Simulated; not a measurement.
# How long does r²SCAN take for ScGa2?

The system is a crystal of composition ScGa2. A run at the r²SCAN level (6 atoms, 8×8×8 k mesh) finished in 26 s, on 1 thread of an Intel Xeon at 2.7 GHz.

Cell: 6 atoms, space group Fd-3m, edges of 5.317 Å, angles of 60°, 17.72 Å³ per atom. Single points with forces and stress, computed with an electronic-structure code. Settings: an 8×8×8 k mesh; no spin polarisation. Hardware for each run: 1 thread of an Intel Xeon at 2.7 GHz.
- PBE (plane waves to 420 eV with PAW; also bands on a path, DOS, Bader charges and populations): 92 s; no gap, pressure 0.0 GPa
- r²SCAN (plane waves to 500 eV with PAW): 26 s; no gap, pressure −2.5 GPa

No ratio is drawn from the two times, since the runs differ in settings.

Starting cell: 6 atoms, space group Fd-3m, edges of 5.485 Å, angles of 60°, 19.45 Å³ per atom. Relaxation of cell and atoms, run with an electronic-structure code. Settings: plane waves to 500 eV with PAW; a 7×7×7 k mesh; no spin polarisation. r²SCAN took 41 s on 2 threads of an Arm Neoverse V2. Result: relaxed volume 17.23 Å³/atom, no gap.

The r²SCAN (single point) run was launched with `dft run input.yaml --threads 1 --pin off --max-ram 2560MiB --backend cpu --events-out ev --progress --plain --runs-dir out`.

Each time is the wall time of a single run on a shared host, where other jobs can slow it. The times of the program are those of a development build of December 2026. The results hold for the settings shown, and need not be converged.
